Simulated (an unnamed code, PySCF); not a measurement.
# How long does CCSD(T) take for C2H10F2Si3?

C2H10F2Si3 (SMILES FC(F)C([SiH3])([SiH3])[SiH3]) has 17 atoms, and is taken here as neutral and with spin multiplicity 1. A run at the CCSD(T)/def2-SVP level (160 basis functions) finished in 56 s in the unnamed code, on 4 threads of an Arm Neoverse V1.

Neighbour distances include: Si–C 1.91 to 1.92 Å, C–F 1.38 Å, C–C 1.52 Å, Si–H 1.50 to 1.51 Å. Single points, computed with the unnamed code. Each run used 4 threads of an Arm Neoverse V1.

| Method | Basis | Energy (hartree) | Correlation energy (hartree) | Wall time | Notes |
| --- | --- | --- | --- | --- | --- |
| MP2 | def2-TZVPP (390 functions) | −1148.59994 | −1.22415 | 19 s | 19 frozen orbitals |
| CCSD(T) | def2-SVP (160 functions) | −1147.79970 | −1.06622 | 56 s | 19 frozen orbitals |

No cost ratio is given, since the runs differ in settings.

Another geometry was used too. Neighbour distances include: Si–C 1.91 to 1.92 Å, C–F 1.37 Å, C–C 1.50 Å, Si–H 1.46 to 1.47 Å. NMR calculation with field gradients, computed with PySCF 2.14.0 (with in-house routines). Settings: pcSseg-1 (190 functions); density fitting; PBE0. Result: mean C shielding 120.9 ppm, mean H shielding 27.44 ppm, HOMO–LUMO gap 8.98 eV.

Neighbour distances include: Si–C 1.91 to 1.92 Å, C–F 1.37 Å, C–C 1.50 Å, Si–H 1.46 to 1.47 Å. Single point, computed with the unnamed code. Settings: def2-SVP (160 functions); no search from other starts. r²SCAN-D4 took 3.3 s on 4 threads of an Arm Neoverse V1. Result: energy −1149.68319 hartree.

The CCSD(T)/def2-SVP run was launched with `dft run input.yaml --threads 4 --pin off --max-ram 7830MiB --events-out events.jsonl --progress --plain --runs-dir runs`.

Each time is the wall time of a single run on a host shared with other jobs, which makes it rough. The unnamed code was a development build of December 2026, and later builds may differ in speed. Unless noted, its times include a search for a lower state from other starts. The results hold for the settings shown, and need not be converged.
